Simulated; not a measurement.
# What PBE and PBE0 cost for C48H24S12

C48H24S12 has 84 atoms, and is taken here with a charge of +1 and with spin multiplicity 2. A run at the PBE0-D4/def2-TZVP level (2076 basis functions) took 71 s, on one NVIDIA H100 GPU and 11 threads of an AMD EPYC 7R13 (Zen 3). Every run below took under five minutes.

Neighbour distances: C–S 1.75 Å, C–C 1.40 to 1.44 Å, C–H 1.10 Å. Single points, run with an electronic-structure code. Settings: def2-TZVP (2076 functions); unrestricted; no search from other starts; density fitting. Each one ran with one NVIDIA H100 GPU and 11 threads of an AMD EPYC 7R13 (Zen 3).

| Method | Energy (hartree) | Wall time | Notes |
| --- | --- | --- | --- |
| PBE-D4 | −6618.35586 | 33 s | started from an earlier run |
| revPBE-D4 | −6621.62851 | 34 s | started from an earlier run |
| PBE0-D4 | −6618.77796 | 71 s |  |

No ratio to PBE-D4 is drawn for PBE0-D4, since the runs differ in settings.

The PBE0-D4 run was launched with `dft run in.yaml --threads 11 --pin off --events-out ev --progress --plain --max-ram 174080MiB --backend cuda --devices 0, --max-vram 75GiB`.

Each time is the wall time of a single run on a host shared with other jobs, which makes it rough. The times of the program are those of a development build of December 2026. The results hold for the settings shown, and need not be converged.
